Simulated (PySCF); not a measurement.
# Timings for C6H12NO: ωB97X and PBE0

C6H12NO (SMILES CC([O-])N1CCCC1) has 20 atoms, and is taken here with a charge of −1 and with spin multiplicity 1. An NMR calculation at the PBE0/pcSseg-1 level (196 basis functions) took 25 s in PySCF, on 1 thread of an Arm Neoverse V1.

Neighbour distances: C–O 1.30 Å, C–N 1.44 to 1.55 Å, C–C 1.53 to 1.55 Å, C–H 1.10 to 1.15 Å. NMR calculation, computed with PySCF 2.14.0 (with in-house routines). Settings: pcSseg-1 (196 functions); density fitting. PBE0 took 25 s on 1 thread of an Arm Neoverse V1. Result: mean C shielding 134.2 ppm, mean H shielding 29.28 ppm, HOMO–LUMO gap 4.83 eV.

The geometry is the same as above. Single point, run with PySCF 2.14.0 (with in-house routines). Settings: ma-def2-SVP (204 functions); density fitting; continuum solvent, dichloromethane. ωB97X-D3(BJ) took 17 s on 1 thread of an Arm Neoverse V1. Result: energy −365.83553 hartree, HOMO–LUMO gap 9.19 eV.

Times are wall-clock times, each measured once on a host shared with other jobs, which makes it rough. Results belong to these settings; their convergence is not shown here.
